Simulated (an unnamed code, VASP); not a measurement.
Timings for Cu3TlI4: r²SCAN

The system is a crystal of composition Cu3TlI4. A relaxation of cell and atoms at the r²SCAN+rVV10 level (8 atoms, 4×4×4 k mesh) finished in 35 s in the unnamed code, on 4 threads of an Arm Neoverse V1.

Starting cell: 8 atoms, space group Pm-3m, edges of 5.949 Å, angles of 90°, 26.32 Å³ per atom. Relaxation of cell and atoms, run with the unnamed code. Settings: plane waves to 500 eV with PAW; a 4×4×4 k mesh; no spin polarisation. r²SCAN+rVV10 took 35 s on 4 threads of an Arm Neoverse V1. Result: relaxed volume 27.47 Å³/atom, no gap.

The cell is the same as at the start above. Single point, run with VASP 6.6.1. Settings: plane waves to 600 eV with PAW (Cu, I, Tl_d); a 4×4×4 k mesh; no spin polarisation; PBEsol. Result: no gap, pressure 0.0 GPa.

The r²SCAN+rVV10 run was launched with:
    dft run input.yaml --threads 4 --pin off --max-ram 4608MiB --backend cpu --events-out ev --progress --plain --runs-dir out

Times are wall-clock times, each measured once on a shared host, where other jobs can slow it. The times of the unnamed code are those of a development build of December 2026. Results belong to these settings; their convergence is not shown here.
